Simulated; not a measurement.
What PBE and HSE06 cost for EuCd2Sb2

The system is a crystal of composition EuCd2Sb2. A run at the HSE06 level (5 atoms, 6×6×4 k mesh) took 5.2 min, on 4 threads of an Arm Neoverse V2, building on an earlier run. Every run below took under ten minutes.

Cell: 5 atoms, space group P-3m1, edges of 4.786, 4.786 and 7.751 Å, angles of 90°, 90° and 120°, 30.75 Å³ per atom. Single points with forces, stress and populations, computed with an electronic-structure code. Settings: plane waves to 420 eV with PAW; a 6×6×4 k mesh. Hardware for each run: 4 threads of an Arm Neoverse V2.

Method  Gap (eV)  Pressure (GPa)  Largest force (eV/Å)  Net moment (μB)  Wall time  Notes
PBE+U   none      −1.0            0.188                 –                14 s       U = 6 eV on Eu; no spin polarisation
HSE06   0.29      −0.8            0.135                 7.00             5.2 min    spin-polarised; started from an earlier run; also fields on a grid

No cost ratio is given, since the runs differ in settings.

Starting cell: 5 atoms, space group P-3m1, edges of 4.793, 4.793 and 7.639 Å, angles of 90°, 90° and 120°, 30.39 Å³ per atom. Relaxation at fixed volume, run with an electronic-structure code. Further output: populations. Settings: plane waves to 500 eV with PAW; an 8×8×4 k mesh; spin-polarised. r²SCAN took 95 s on 4 threads of an Arm Neoverse V2. Result: no gap, net moment 6.97 μB.

The HSE06 run was launched with:
    dft run input.yaml --threads 4 --pin off --max-ram 7168MiB --backend cpu --events-out ev --progress --plain --runs-dir out

Each time is the wall time of a single run on a shared host, where other jobs can slow it. The times of the program are those of a development build of December 2026. With spin, its times can include a search for a lower state. Gaps are read on the k mesh, which can miss the band edges. The results hold for the settings shown, and need not be converged.
